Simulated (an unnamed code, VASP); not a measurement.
How long does r²SCAN take for Na2HfP2?

The system is a crystal of composition Na2HfP2. A relaxation of cell and atoms at the r²SCAN+rVV10 level (5 atoms, 6×6×6 k mesh) finished in 18 min in VASP, with 1 MPI rank on an Intel Xeon.

Starting cell: 5 atoms, space group I4/mmm, edges of 5.192 Å, angles of 124°, 124° and 83.2°, 18.46 Å³ per atom. Relaxation of cell and atoms, computed with VASP 6.6.1. Settings: plane waves to 550 eV with PAW (Hf_pv, Na_pv, P); a 6×6×6 k mesh; no spin polarisation. r²SCAN+rVV10 took 18 min with 1 MPI rank on an Intel Xeon. Result: relaxed volume 18.50 Å³/atom, no gap.

The time of r²SCAN+rVV10 includes a first relaxation with PBE, which took 3.0 min.

Starting cell: 10 atoms, space group P1, edges of 5.281, 5.289 and 10.611 Å, angles of 123.5°, 123.5° and 84.7°, 19.60 Å³ per atom. Relaxation of cell and atoms, run with the unnamed code. Settings: plane waves to 420 eV with PAW; a 4×4×4 k mesh; no spin polarisation; PBEsol. Result: relaxed volume 22.01 Å³/atom, no gap.

Each step of the r²SCAN+rVV10 run was launched with:
    mpirun -np 1 vasp_std > vasp.out

Times are wall-clock times, each measured once on a host shared with other jobs, which makes it rough. The unnamed code was a development build of December 2026. Results belong to these settings; their convergence is not shown here.
